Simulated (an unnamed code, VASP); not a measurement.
# Cr: results and run times by method

The system is a crystal of composition Cr. A run at the HSE06 level (1 atom, 10×10×10 k mesh) needed 1.9 h in VASP, with 1 MPI rank on an Intel Xeon.

Cell: 1 atom, space group Fm-3m, edges of 2.561 Å, angles of 60°, 11.88 Å³ per atom. Single points, computed with VASP 6.6.1.

| Method | Basis | k mesh | Gap (eV) | Pressure (GPa) | Wall time | Hardware | Notes |
| --- | --- | --- | --- | --- | --- | --- | --- |
| PBE | PAW (Cr_pv), 520 eV | 26×26×26 | none | −0.5 | 2.0 min | 1 MPI rank, Intel Xeon Platinum 8259CL (Cascade Lake) | no spin polarisation |
| r²SCAN | PAW (Cr_pv), 520 eV | 20×20×20 | none | −4.8 | 2.6 min | 1 MPI rank, Intel Xeon 6975P-C (Granite Rapids) | spin-polarised; also populations and fields on a grid |
| HSE06 | PAW (Cr_pv), 400 eV | 10×10×10 | none | −12.7 | 1.9 h | 1 MPI rank, Intel Xeon | spin-polarised; also populations |

No ratio to PBE is drawn for r²SCAN or HSE06, since the runs differ in hardware and settings. The times of r²SCAN and HSE06 include a first step with PBE, which took 29 s and 8.7 s. A busy host probably lengthened the run of r²SCAN.

Starting cell: 1 atom, space group Fm-3m, edges of 2.904 Å, angles of 60°, 17.32 Å³ per atom. Relaxation of cell and atoms, computed with the unnamed code. Further output: populations. Settings: plane waves to 500 eV with PAW; an 18×18×18 k mesh; spin-polarised; r²SCAN. Result: relaxed volume 17.29 Å³/atom, no gap, net moment 3.88 μB.

Each step of the HSE06 run was launched with `mpirun -np 1 vasp_std > vasp.out`.

Each time is the wall time of a single run on a shared host, where other jobs can slow it. The unnamed code was a development build of December 2026. Some runs may not have reached the lowest state. The results hold for the settings shown, and need not be converged.
